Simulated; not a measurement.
# C3H7F2In: results and run times by method

C3H7F2In (SMILES C[CH](C)[In]([F])[F]) has 13 atoms, and is taken here as neutral and with spin multiplicity 3, which need not be its ground state. A run at the r²SCAN50-D4/def2-TZVPP level (303 basis functions) finished in 6.5 min, on 4 threads of an Arm Neoverse V1. Every run below took under ten minutes.

Neighbour distances: In–F 1.95 Å, In–C 2.16 Å, C–C 1.52 Å, C–H 1.09 to 1.10 Å. Single point, computed with an electronic-structure code. Settings: def2-TZVPP (303 functions); unrestricted; core potential. r²SCAN50-D4 took 6.5 min on 4 threads of an Arm Neoverse V1. Result: energy −508.16135 hartree.

Another geometry was used too. Neighbour distances: In–F 2.02 Å, In–C 2.34 Å, C–C 1.50 Å, C–H 1.09 Å. Single point, run with an electronic-structure code. Settings: def2-SVP (131 functions); unrestricted; no search from other starts; core potential. r²SCAN-D4 took 6.0 s on 2 threads of an Arm Neoverse V1. Result: energy −507.94280 hartree.

The r²SCAN50-D4/def2-TZVPP run was launched with `dft run in.yaml --threads 4 --pin off --events-out ev --progress --plain --max-ram 11315MiB`.

Each time is the wall time of a single run on a host shared with other jobs, which makes it rough. The times of the program are those of a development build of December 2026. Unless noted, its times include a search for a lower state from other starts. The results hold for the settings shown, and need not be converged.
